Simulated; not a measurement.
The cost of calculations on K6F5

K6F5 has 11 atoms, and is taken here with a charge of +1 and with spin multiplicity 1. A run at the RPA@PBE/def2-SVP level (214 basis functions) took 15 s, on 4 threads of an Arm Neoverse V2, building on an earlier run. Every run below took under a minute.

Neighbour distances: K–K 3.60 to 5.02 Å, K–F 2.37 to 2.66 Å. Single points, run with an electronic-structure code. Settings: no search from other starts; started from an earlier run. Each one ran with 4 threads of an Arm Neoverse V2.

Method     Basis                      Energy (hartree)  Correlation energy (hartree)  HOMO–LUMO gap (eV)  Wall time  Notes
PBE-D4     def2-SVP (214 functions)   −4096.56061       –                             3.85                7.5 s
r²SCAN-D4  def2-TZVP (353 functions)  −4099.02146       –                             5.29                26 s
PBE0-D4    def2-SVP (214 functions)   −4096.85142       –                             6.28                11 s
MP2        def2-SVP (214 functions)   −4093.00725       −1.30692                      –                   6.5 s      35 frozen orbitals
RPA@PBE    def2-SVP (214 functions)   −4093.52841       −1.90806                      –                   15 s       35 frozen orbitals

No ratio to PBE-D4/def2-SVP is drawn for the higher levels, because of different settings or a start from an earlier run.

The RPA@PBE/def2-SVP run was launched with:
    dft run in.yaml --threads 4 --pin off --events-out ev --progress --plain --max-ram 4787MiB

Times are wall-clock times, each measured once on a shared host, where other jobs can slow it. The program was a development build of December 2026, and later builds may differ in speed. Results belong to these settings; their convergence is not shown here.
